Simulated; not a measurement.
# How long does HSE06 take for In32SO47?

The system is a supercell of composition In32SO47. A run at the HSE06 level (80 atoms, 1×1×1 k mesh) needed 9.4 s, on one NVIDIA H100 GPU and 4 threads of an AMD EPYC 7R13 (Zen 3), building on an earlier run. Every run below took under ten seconds.

Cell: 80 atoms, edges of 10.289 Å, angles of 90°, 13.61 Å³ per atom. Single points with forces, run with an electronic-structure code. Settings: a 1×1×1 k mesh; no spin polarisation. Hardware for each run: one NVIDIA H100 GPU and 4 threads of an AMD EPYC 7R13 (Zen 3).

| Method | Basis | Gap (eV) | Largest force (eV/Å) | Wall time | Notes |
| --- | --- | --- | --- | --- | --- |
| PBE | PAW (an earlier set), 420 eV | 0.69 | 0.016 | 1.6 s | started from an earlier run |
| r²SCAN | PAW (an earlier set), 500 eV | 1.15 | 0.155 | 2.0 s |  |
| HSE06 | PAW (an earlier set), 420 eV | 1.99 | 0.269 | 9.4 s | started from an earlier run; also populations and analysis of states |

No ratio to PBE is drawn for r²SCAN or HSE06, since the runs differ in settings. From PBE to HSE06 the gap goes from 0.69 to 1.99 eV.

Each time is the wall time of a single run on a host shared with other jobs, which makes it rough. Other jobs may have used the GPU too. The program was a development build of December 2026, and later builds may differ in speed. Gaps lie between the cell's highest filled and lowest empty level on the k mesh. Results belong to these settings; their convergence is not shown here.
